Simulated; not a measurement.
# Timings for HgBr: PBE and r²SCAN

The system is a crystal of composition HgBr. A relaxation of cell and atoms at the r²SCAN level (2 atoms, 14×14×14 k mesh) took 71 s, on 1 thread of an Arm Neoverse V2. Every run below took under five minutes.

Starting cell: 2 atoms, space group Pm-3m, edges of 3.942 Å, angles of 90°, 30.62 Å³ per atom. Relaxations of cell and atoms, run with an electronic-structure code. Settings: a 14×14×14 k mesh; no spin polarisation.
- PBE (plane waves to 420 eV with PAW): 17 s on 1 thread of an Intel Xeon 6975P-C (Granite Rapids); relaxed volume 27.27 Å³/atom, no gap
- r²SCAN (plane waves to 500 eV with PAW): 71 s on 1 thread of an Arm Neoverse V2; relaxed volume 26.26 Å³/atom, no gap

No ratio is drawn from the two times, since the runs differ in hardware and settings.

The r²SCAN run was launched with `dft run input.yaml --threads 1 --pin off --max-ram 3072MiB --backend cpu --events-out ev --progress --plain --runs-dir out`.

Times are wall-clock times, each measured once on a host shared with other jobs, which makes it rough. The times of the program are those of a development build of December 2026. Results belong to these settings; their convergence is not shown here.
